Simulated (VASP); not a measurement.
# Timings for MgZn: PBE, r²SCAN and more

The system is a crystal of composition MgZn. A run at the r²SCAN level (2 atoms, 6×6×4 k mesh) finished in 48 s in VASP, with 1 MPI rank on an Intel Xeon Platinum 8375C (Ice Lake). Every run below took under a minute.

Cell: 2 atoms, space group P-6m2, edges of 3.064, 3.064 and 4.545 Å, angles of 90°, 90° and 120°, 18.47 Å³ per atom. Single points with forces and stress, computed with VASP 6.6.1. Settings: no spin polarisation.

| Method | Basis | k mesh | Gap (eV) | Pressure (GPa) | Wall time | Hardware | Notes |
| --- | --- | --- | --- | --- | --- | --- | --- |
| PBE | PAW (Mg, Zn), 520 eV | 10×10×6 | none | 0.5 | 26 s | 1 MPI rank, Intel Xeon Platinum 8488C (Sapphire Rapids) | also fields on a grid |
| PBEsol | PAW (Mg, Zn), 520 eV | 18×18×10 | none | −1.9 | 50 s | 1 MPI rank, Intel Xeon Platinum 8559C (Emerald Rapids) |  |
| r²SCAN | PAW (Mg, Zn), 660 eV | 6×6×4 | none | −1.8 | 48 s | 1 MPI rank, Intel Xeon Platinum 8375C (Ice Lake) |  |

No ratio to PBE is drawn for r²SCAN, since the runs differ in hardware and settings. The time of r²SCAN includes a first step with PBE, which took 11 s.

Each step of the r²SCAN run was launched with `mpirun -np 1 vasp_std > vasp.out`.

Each time is the wall time of a single run on a host shared with other jobs, which makes it rough. Results belong to these settings; their convergence is not shown here.
